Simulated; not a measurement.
# Timings for Si2H6SO: BCCD(T) and PBE-QIDH

Si2H6SO (SMILES O[SiH]([SiH3])S) has 10 atoms, and is taken here as neutral and with spin multiplicity 3, which need not be its ground state. A run at the PBE-QIDH/def2-TZVPP level (241 basis functions) took 40 s, on 2 threads of an AMD EPYC 9B14. Every run below took under a minute.

Neighbour distances include: Si–S 2.15 Å, Si–Si 2.34 Å, Si–O 1.65 Å, S–H 1.34 Å. Single point, run with an electronic-structure code. Settings: 6-31G (60 functions); unrestricted. BCCD(T) (16 frozen orbitals) took 22 s on 2 threads of an AMD EPYC 9B14. Result: energy −1053.68359 hartree, correlation energy −0.31946 hartree.

The T1 diagnostic reaches 0.047, so coupled cluster is less dependable here than usual.

Another geometry was used too. Neighbour distances include: Si–S 2.47 Å, Si–Si 2.43 Å, Si–O 1.44 Å, S–H 1.16 Å. The geometry need not be a minimum. Single point with forces, computed with an electronic-structure code. Settings: def2-TZVPP (241 functions); unrestricted; density fitting. PBE-QIDH (16 frozen orbitals) took 40 s on 2 threads of an AMD EPYC 9B14. Result: energy −1055.12590 hartree.

The PBE-QIDH/def2-TZVPP run was launched with `dft run in.yaml --threads 2 --pin off --events-out ev --progress --plain --max-ram 4352MiB`.

Times are wall-clock times, each measured once on a shared host, where other jobs can slow it. The program was a development build of December 2026, and later builds may differ in speed. Unless noted, its times include a search for a lower state from other starts. The results hold for the settings shown, and need not be converged.
